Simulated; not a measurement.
Timings for Au2O: PBE, PBE0 and more

Au2O has 3 atoms, and is taken here as neutral and with spin multiplicity 1. A run at the PBE0-D4/def2-TZVPD level (126 basis functions) needed 1.2 s, on 4 threads of an Arm Neoverse V1.

Neighbour distances: Au–O 1.97 Å. Single points, run with an electronic-structure code. Settings: def2-TZVPD (126 functions); core potential. Each run used 4 threads of an Arm Neoverse V1.

Method     Energy (hartree)  HOMO–LUMO gap (eV)  Wall time  Notes
PBE-D4     −346.67994        0.96                0.95 s     no search from other starts; started from an earlier run
r²SCAN-D4  −346.74107        1.37                2.2 s      no search from other starts; started from an earlier run
PBE0-D4    −346.56322        3.28                1.2 s

No ratio to PBE-D4 is drawn for r²SCAN-D4 or PBE0-D4, because of different settings or a start from an earlier run.

The PBE0-D4 run was launched with:
    dft run in.yaml --threads 4 --pin off --events-out ev --progress --plain --max-ram 3916MiB

Each time is the wall time of a single run on a host shared with other jobs, which makes it rough. The program was a development build of December 2026, and later builds may differ in speed. Unless noted, its times include a search for a lower state from other starts. Results belong to these settings; their convergence is not shown here.
